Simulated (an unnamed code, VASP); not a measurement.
# The cost of calculations on CaIr2Si2

The system is a crystal of composition CaIr2Si2. A relaxation of cell and atoms at the r²SCAN level (10 atoms, 4×4×4 k mesh) finished in 7.6 min in the unnamed code, on 2 threads of an Arm Neoverse N1, building on an earlier run.

Starting cell: 10 atoms, space group Fddd, edges of 5.950, 5.950 and 6.637 Å, angles of 104.9°, 104.9° and 115.2°, 18.65 Å³ per atom. Relaxation of cell and atoms, computed with the unnamed code. Further output: DOS, Bader charges, populations and fields on a grid. Settings: plane waves to 500 eV with PAW; a 4×4×4 k mesh; no spin polarisation; started from an earlier run. r²SCAN took 7.6 min on 2 threads of an Arm Neoverse N1. Result: relaxed volume 18.29 Å³/atom, no gap.

Another cell: 10 atoms, space group Fddd, edges of 5.939, 5.939 and 6.625 Å, angles of 104.9°, 104.9° and 115.2°, 18.55 Å³ per atom. Single point with forces and stress, computed with VASP 6.6.1. Settings: plane waves to 500 eV with PAW (Ca_sv, Ir, Si); a 5×5×5 k mesh; no spin polarisation; LDA with 1 MPI rank on an AMD EPYC (Zen 5). Result: no gap, pressure 2.4 GPa, largest force 1.032 eV/Å.

The forces show that the atoms are well away from equilibrium.

The r²SCAN run was launched with `dft run input.yaml --threads 2 --pin off --max-ram 3584MiB --backend cpu --events-out ev --progress --plain --runs-dir out`.

Times are wall-clock times, each measured once on a shared host, where other jobs can slow it. The times of the unnamed code are those of a development build of December 2026. The results hold for the settings shown, and need not be converged.
